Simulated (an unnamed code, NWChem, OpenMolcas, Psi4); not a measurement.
# Timings for CH3In: PBE, CCSD(T) and more

CH3In (SMILES [CH3][In]) has 5 atoms, and is taken here as neutral and with spin multiplicity 1. A run at the CCSD(T)/def2-SVPD level (76 basis functions) finished in 7.5 s in the unnamed code, on 1 thread of an Arm Neoverse V1.

Neighbour distances: In–C 2.24 Å, C–H 1.10 Å. Single points, computed with the unnamed code. Settings: core potential.

| Method | Basis | Energy (hartree) | Correlation energy (hartree) | HOMO–LUMO gap (eV) | Wall time | Hardware | Notes |
| --- | --- | --- | --- | --- | --- | --- | --- |
| BLYP | def2-SVPD (76 functions) | −229.93932 | – | 2.29 | 5.1 s | 1 thread, Arm Neoverse V1 |  |
| PBE | def2-SVPD (76 functions) | −229.94642 | – | 2.38 | 4.8 s | 1 thread, Arm Neoverse V1 |  |
| r²SCAN | def2-SVPD (76 functions) | −230.04245 | – | 2.78 | 11 s | 1 thread, Arm Neoverse V1 |  |
| HF | def2-SVPD (76 functions) | −228.78456 | – | 8.23 | 2.2 s | 1 thread, Arm Neoverse V1 |  |
| HSE06 | def2-SVPD (76 functions) | −229.94797 | – | 3.24 | 5.4 s | 1 thread, Arm Neoverse V1 |  |
| PBE0 | def2-SVPD (76 functions) | −229.95185 | – | 3.98 | 4.8 s | 1 thread, Arm Neoverse V1 |  |
| ωB97M-V | def2-SVPD (76 functions) | −229.91906 | – | 7.55 | 40 s | 1 thread, Arm Neoverse V1 |  |
| B2PLYP | def2-SVPD (76 functions) | −229.68118 | – | – | 6.9 s | 1 thread, Arm Neoverse V1 | 5 frozen orbitals |
| MP2 | def2-SVPD (76 functions) | −229.01538 | −0.23082 | – | 2.5 s | 1 thread, Arm Neoverse V1 | 5 frozen orbitals |
| RPA@PBE | def2-SVPD (76 functions) | −229.17421 | −0.41219 | – | 9.0 s | 1 thread, Arm Neoverse V1 | 5 frozen orbitals |
| FIC-NEVPT4(SD)(2,4) | def2-mTZVP (64 functions) | −229.09595 | – | – | 2.4 s | 1 thread, Arm Neoverse V2 | low accuracy setting |
| CCSD(T) | def2-SVPD (76 functions) | −229.05411 | −0.26955 | – | 7.5 s | 1 thread, Arm Neoverse V1 | 5 frozen orbitals |

On like hardware and at like settings, B2PLYP/def2-SVPD took about 1.4 times as long as PBE/def2-SVPD, MP2/def2-SVPD about 0.52 times and RPA@PBE/def2-SVPD about 1.9 times. A ratio under one can come from fewer iterations or a quieter host. No ratio to PBE/def2-SVPD is drawn for r²SCAN/def2-SVPD, FIC-NEVPT4(SD)(2,4)/def2-mTZVP or CCSD(T)/def2-SVPD, since the runs differ in hardware or settings. MP2/def2-SVPD gives 86 % of the correlation energy of CCSD(T)/def2-SVPD.

The geometry is the same as above. Single points, run with Psi4 1.11. Settings: def2-SVPD (76 functions); core potential. Hardware for each run: 1 thread of an Intel Xeon at 2.5 GHz (Skylake/Cascade Lake).

| Method | Energy (hartree) | Correlation energy (hartree) | HOMO–LUMO gap (eV) | Dipole (D) | Notes |
| --- | --- | --- | --- | --- | --- |
| revPBE | −230.04636 | – | 2.41 | 0.16 | also forces |
| M06-L | −230.14040 | – | 2.72 | 0.23 | also forces |
| HF | −228.78456 | – | 8.23 | 0.21 | also forces |
| PBE0 | −229.95185 | – | 3.98 | 0.10 | also forces |
| DSD-PBEP86 | −229.45213 | – | – | – | 5 frozen orbitals; density fitting for correlation |
| MP2 | −229.01538 | −0.23082 | – | – | 5 frozen orbitals |
| MP3 | −229.03905 | −0.25449 | – | – | 5 frozen orbitals |
| CCSD(T) | −229.05411 | −0.26955 | – | – | 5 frozen orbitals |

MP2 gives 86 % of the correlation energy of CCSD(T).

The geometry is the same as above. Single points, run with OpenMolcas 26.06. Settings: def2-SVPD (76 functions); core potential. Each one ran with 1 thread of an Arm Neoverse V2.

| Method | Energy (hartree) | Correlation energy (hartree) | HOMO–LUMO gap (eV) | Dipole (D) | Notes |
| --- | --- | --- | --- | --- | --- |
| PBE | −229.94642 | – | 2.38 | 0.16 | also forces |
| r²SCAN | −230.04236 | – | 2.78 | 0.08 | also forces |
| HF | −228.78456 | – | 8.23 | 0.21 | also forces |
| PBE0 | −229.95185 | – | 3.98 | 0.10 | also forces |
| B2PLYP | −229.68118 | – | – | – | 5 frozen orbitals |
| MP2 | −229.01538 | −0.23082 | – | – | 5 frozen orbitals |
| CCSD(T) | −229.05411 | −0.26955 | – | – | 5 frozen orbitals |

MP2 gives 86 % of the correlation energy of CCSD(T).

The geometry is the same as above. Single points, computed with NWChem 7.3.0. Settings: def2-SVPD (76 functions); core potential. Each run used 1 thread of an AMD EPYC 9R45 (Zen 5).

| Method | Energy (hartree) | Correlation energy (hartree) | HOMO–LUMO gap (eV) | Dipole (D) | Notes |
| --- | --- | --- | --- | --- | --- |
| PBE | −229.94642 | – | – | 0.16 | also forces |
| HF | −228.78456 | – | – | 0.21 | also forces |
| B3LYP | −230.07823 | – | 3.58 | 0.24 | also forces |
| MP2 | −229.01538 | −0.23082 | – | – | 5 frozen orbitals; also forces |
| CCSD(T) | −229.05411 | −0.26955 | – | – | 5 frozen orbitals |

On like hardware and at like settings, B3LYP took about as long as PBE. No ratio to PBE is drawn for MP2 or CCSD(T), since the runs differ in settings. MP2 gives 86 % of the correlation energy of CCSD(T).

The CCSD(T)/def2-SVPD (unnamed code) run was launched with `dft run job.yaml --threads 1 --pin off --max-ram 3480MiB --events-out events.jsonl --progress --plain --runs-dir runs`.

Times are wall-clock times, each measured once on a shared host, where other jobs can slow it. The unnamed code was a development build of December 2026, and later builds may differ in speed. Unless noted, its times include a search for a lower state from other starts. The results hold for the settings shown, and need not be converged.
